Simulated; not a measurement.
# The cost of calculations on Ga2NH

Ga2NH has 4 atoms, and is taken here as neutral and with spin multiplicity 1. A run at the CCSDT(Q)/cc-pVDZ level (73 basis functions) needed 18 s, on 1 thread of an Arm Neoverse V1.

Neighbour distances: Ga–N 1.68 to 1.84 Å, Ga–H 1.53 Å. Single points, computed with an electronic-structure code. Each run used 1 thread of an Arm Neoverse V1.

| Method | Basis | Energy (hartree) | Correlation energy (hartree) | HOMO–LUMO gap (eV) | Wall time | Notes |
| --- | --- | --- | --- | --- | --- | --- |
| PBE | cc-pVDZ (73 functions) | −3904.33519 | – | 3.50 | 1.5 s |  |
| revPBE | cc-pVDZ (73 functions) | −3904.68588 | – | – | 1.5 s |  |
| r²SCAN | cc-pVDZ (73 functions) | −3904.91851 | – | – | 4.1 s |  |
| HF | cc-pVDZ (73 functions) | −3901.42956 | – | – | 6.0 s | unrestricted |
| B3LYP | cc-pVDZ (73 functions) | −3905.07912 | – | – | 2.8 s |  |
| HSE06 | cc-pVDZ (73 functions) | −3904.39924 | – | – | 3.1 s |  |
| ωB97M-V | cc-pVDZ (73 functions) | −3904.75288 | – | 8.77 | 12 s |  |
| B2PLYP | cc-pVDZ (73 functions) | −3904.09725 | – | – | 6.0 s | 29 frozen orbitals |
| MP2 | def2-mTZVP (94 functions) | −3901.80158 | −0.29363 | – | 4.0 s | 29 frozen orbitals; no search from other starts; also forces |
| RPA@PBE | cc-pVDZ (73 functions) | −3901.83774 | −0.46408 | – | 3.9 s | 29 frozen orbitals |
| MRCISD+Q(8,8) | cc-pVDZ (73 functions) | −3901.74158 | – | – | 26 s | frozen core |
| CCSD(T) | cc-pVDZ (73 functions) | −3901.74197 | −0.31241 | – | 2.3 s | 29 frozen orbitals |
| BCCD(T) | cc-pVDZ (73 functions) | −3901.74217 | −0.31261 | – | 2.5 s | 29 frozen orbitals |
| CCSDT(Q) | cc-pVDZ (73 functions) | −3901.74450 | −0.31493 | – | 18 s | 29 frozen orbitals |

On like hardware and at like settings, MRCISD+Q(8,8)/cc-pVDZ took about 17 times as long as PBE/cc-pVDZ, CCSD(T)/cc-pVDZ about 1.5 times and CCSDT(Q)/cc-pVDZ about 12 times. No ratio to PBE/cc-pVDZ is drawn for MP2/def2-mTZVP, since the runs differ in settings. CCSDT(Q)/cc-pVDZ lies 2.53 millihartree below CCSD(T)/cc-pVDZ.

The CCSDT(Q)/cc-pVDZ run was launched with `dft run in.yaml --threads 1 --pin off --events-out ev --progress --plain --max-ram 2393MiB`.

Each time is the wall time of a single run on a host shared with other jobs, which makes it rough. The program was a development build of December 2026, and later builds may differ in speed. Unless noted, its times include a search for a lower state from other starts. The results hold for the settings shown, and need not be converged.
